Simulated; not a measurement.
# The cost of calculations on C4H4BBrO

C4H4BBrO (SMILES Bc1cocc1Br) has 11 atoms, and is taken here as neutral and with spin multiplicity 1. A run at the CCSD(T)/def2-SVP level (136 basis functions) finished in 21 s, on 2 threads of an Intel Xeon 6975P-C (Granite Rapids). Every run below took under a minute.

Neighbour distances include: C–Br 1.87 Å, C–O 1.35 to 1.38 Å, C–C 1.37 to 1.46 Å, B–C 1.53 Å. Single points, run with an electronic-structure code. Hardware for each run: 2 threads of an Intel Xeon 6975P-C (Granite Rapids).
- MP2 (def2-TZVPP, 290 functions; 15 frozen orbitals): 13 s; energy −2827.04075 hartree, correlation energy −1.23251 hartree
- CCSD(T) (def2-SVP, 136 functions; 15 frozen orbitals): 21 s; energy −2826.29000 hartree, correlation energy −1.08394 hartree

No cost ratio is given, since the runs differ in settings.

Another geometry was used too. Neighbour distances include: C–Br 1.87 Å, C–O 1.33 to 1.35 Å, C–C 1.36 to 1.44 Å, B–C 1.53 Å. Single point, computed with an electronic-structure code. Settings: def2-SVP (136 functions); no search from other starts. r²SCAN-D4 took 2.3 s on 2 threads of an Intel Xeon 6975P-C (Granite Rapids). Result: energy −2828.36232 hartree, HOMO–LUMO gap 3.59 eV.

The CCSD(T)/def2-SVP run was launched with `dft run input.yaml --threads 2 --pin off --max-ram 5220MiB --events-out events.jsonl --progress --plain --runs-dir runs`.

Each time is the wall time of a single run on a host shared with other jobs, which makes it rough. The program was a development build of December 2026, and later builds may differ in speed. Unless noted, its times include a search for a lower state from other starts. The results hold for the settings shown, and need not be converged.
